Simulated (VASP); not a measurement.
What PBE and r²SCAN cost for EuN

The system is a crystal of composition EuN. A run at the r²SCAN+U level (2 atoms, 8×8×8 k mesh) finished in 36 min in VASP, with 1 MPI rank on an AMD EPYC (Zen 5).

Cell: 2 atoms, space group R-3m, edges of 4.348 Å, angles of 34.3°, 11.63 Å³ per atom. Single points with forces, stress and populations, computed with VASP 6.6.1. Settings: spin-polarised.

Method    Basis                k mesh    Gap (eV)  Pressure (GPa)  Net moment (μB)  Wall time  Hardware                      Notes
LDA+U     PAW (Eu, N), 600 eV  8×8×8     none      50.5            6.82             8.9 min    1 MPI rank, AMD EPYC (Zen 5)  U = 8 eV on Eu
PBE       PAW (Eu, N), 600 eV  12×12×12  none      55.4            6.43             14 min     1 MPI rank, Intel Xeon
r²SCAN+U  PAW (Eu, N), 800 eV  8×8×8     none      63.5            6.70             36 min     1 MPI rank, AMD EPYC (Zen 5)  U = 4 eV on Eu

No ratio to PBE is drawn for r²SCAN+U, since the runs differ in hardware and settings. The time of r²SCAN+U includes a first step with PBE, which took 4.7 min.

Each step of the r²SCAN+U run was launched with:
    mpirun -np 1 vasp_std > vasp.out

Times are wall-clock times, each measured once on a host shared with other jobs, which makes it rough. The results hold for the settings shown, and need not be converged.
